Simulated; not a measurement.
# What HF and r²SCAN cost for C6H8O

C6H8O (SMILES C=C(O)C1C=C1C) has 15 atoms, and is taken here as neutral and with spin multiplicity 1. A run at the r²SCAN-D4/def2-SVP level (138 basis functions) finished in 2.7 s, on 2 threads of an Arm Neoverse V2.

Neighbour distances: C–O 1.37 Å, C–C 1.30 to 1.51 Å, O–H 0.96 Å, C–H 1.06 to 1.09 Å. Single points, computed with an electronic-structure code. Each one ran with 2 threads of an Arm Neoverse V2.

| Method | Basis | Energy (hartree) | HOMO–LUMO gap (eV) | Wall time | Notes |
| --- | --- | --- | --- | --- | --- |
| r²SCAN-D4 | def2-SVP (138 functions) | −308.16375 | 4.79 | 2.7 s | no search from other starts |
| HF | STO-3G (43 functions) | −302.77296 | – | 0.20 s |  |

No ratio is drawn from the two times, since the runs differ in settings.

The r²SCAN-D4/def2-SVP run was launched with `dft run input.yaml --threads 2 --pin off --max-ram 5220MiB --events-out events.jsonl --progress --plain --runs-dir runs`.

Each time is the wall time of a single run on a shared host, where other jobs can slow it. The times of the program are those of a development build of December 2026. Unless noted, its times include a search for a lower state from other starts. The results hold for the settings shown, and need not be converged.
